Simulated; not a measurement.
# How long does CCSD(T) take for C6H4FNO?

C6H4FNO (SMILES FCC#Cc1cnco1) has 13 atoms, and is taken here as neutral and with spin multiplicity 1. A run at the CCSD(T)/def2-SVP level (146 basis functions) needed 45 s, on 4 threads of an Arm Neoverse V2. Every run below took under a minute.

Neighbour distances include: C–F 1.38 Å, C–O 1.35 to 1.38 Å, C–N 1.30 to 1.38 Å, C–C 1.22 to 1.46 Å. Single points, computed with an electronic-structure code. Hardware for each run: 4 threads of an Arm Neoverse V2.
- MP2 (def2-TZVPP, 335 functions; 9 frozen orbitals): 12 s; energy −459.97137 hartree, correlation energy −1.59963 hartree
- CCSD(T) (def2-SVP, 146 functions; 9 frozen orbitals): 45 s; energy −459.21045 hartree, correlation energy −1.37407 hartree

No ratio is drawn from the two times, since the runs differ in settings.

Another geometry was used too. Neighbour distances include: C–F 1.38 Å, C–O 1.33 to 1.36 Å, C–N 1.29 to 1.36 Å, C–C 1.20 to 1.45 Å. Single point, run with an electronic-structure code. Settings: def2-SVP (146 functions); no search from other starts. r²SCAN-D4 took 1.9 s on 4 threads of an Arm Neoverse V2. Result: energy −460.17864 hartree.

The CCSD(T)/def2-SVP run was launched with `dft run input.yaml --threads 4 --pin off --max-ram 7830MiB --events-out events.jsonl --progress --plain --runs-dir runs`.

Each time is the wall time of a single run on a shared host, where other jobs can slow it. The program was a development build of December 2026, and later builds may differ in speed. Unless noted, its times include a search for a lower state from other starts. Results belong to these settings; their convergence is not shown here.
